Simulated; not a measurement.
# Timings for CH3BFSi: PBE, CCSD(T) and more

CH3BFSi has 7 atoms, and is taken here with a charge of −1 and with spin multiplicity 1. A run at the CCSD(T)/def2-TZVPPD level (213 basis functions) took 55 s, on 2 threads of an AMD EPYC 9R14 (Zen 4). Every run below took under a minute.

Neighbour distances include: Si–F 1.67 Å, B–Si 1.93 Å, B–C 1.41 Å, Si–H 1.52 Å. Single points, computed with an electronic-structure code. Settings: def2-TZVPPD (213 functions). Each run used 2 threads of an AMD EPYC 9R14 (Zen 4).
- PBE-D4: 1.8 s; energy −453.86252 hartree
- r²SCAN-D4: 3.1 s; energy −454.08536 hartree
- B3LYP-D4: 2.7 s; energy −454.23571 hartree
- PBE0-D4: 2.4 s; energy −453.89234 hartree, HOMO–LUMO gap 3.84 eV
- ωB97M-V: 7.0 s; energy −454.11432 hartree
- CCSD(T) (8 frozen orbitals): 55 s; energy −453.44075 hartree, correlation energy −0.70349 hartree

On like hardware and at like settings, r²SCAN-D4 took about 1.7 times as long as PBE-D4, ωB97M-V about 3.9 times and CCSD(T) about 30 times.

The CCSD(T) run was launched with `dft run in.yaml --threads 2 --pin off --events-out ev --progress --plain --max-ram 4352MiB`.

Each time is the wall time of a single run on a shared host, where other jobs can slow it. The program was a development build of December 2026, and later builds may differ in speed. Unless noted, its times include a search for a lower state from other starts. Results belong to these settings; their convergence is not shown here.
